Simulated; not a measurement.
# What PBE and CCSD(T) cost for Ca4O3

Ca4O3 has 7 atoms, and is taken here with a charge of +1 and with spin multiplicity 2. A run at the CCSD(T)/def2-SVP level (138 basis functions) took 2.9 min, on 4 threads of an Arm Neoverse V1, building on an earlier run.

Neighbour distances: Ca–Ca 3.67 to 3.76 Å, Ca–O 1.97 to 2.22 Å. Single points, computed with an electronic-structure code. Settings: unrestricted; no search from other starts; started from an earlier run. Each run used 4 threads of an Arm Neoverse V1.
- PBE-D4 (def2-TZVP, 237 functions; also forces): 9.5 s; energy −2935.15790 hartree
- r²SCAN-D4 (def2-TZVP, 237 functions): 22 s; energy −2936.01686 hartree
- PBE0-D4 (def2-TZVP, 237 functions): 22 s; energy −2935.30326 hartree
- r²SCAN0-D4 (def2-TZVP, 237 functions): 31 s; energy −2935.95250 hartree
- B2PLYP (def2-TZVP, 237 functions; 23 frozen orbitals): 20 s; energy −2935.51355 hartree
- CCSD(T) (def2-SVP, 138 functions; 23 frozen orbitals): 2.9 min; energy −2932.34701 hartree, correlation energy −1.12252 hartree

No ratio to PBE-D4/def2-TZVP is drawn for the higher levels, since the runs differ in settings.

The CCSD(T)/def2-SVP run was launched with `dft run in.yaml --threads 4 --pin off --events-out ev --progress --plain --max-ram 4787MiB`.

Each time is the wall time of a single run on a shared host, where other jobs can slow it. The program was a development build of December 2026, and later builds may differ in speed. The results hold for the settings shown, and need not be converged.
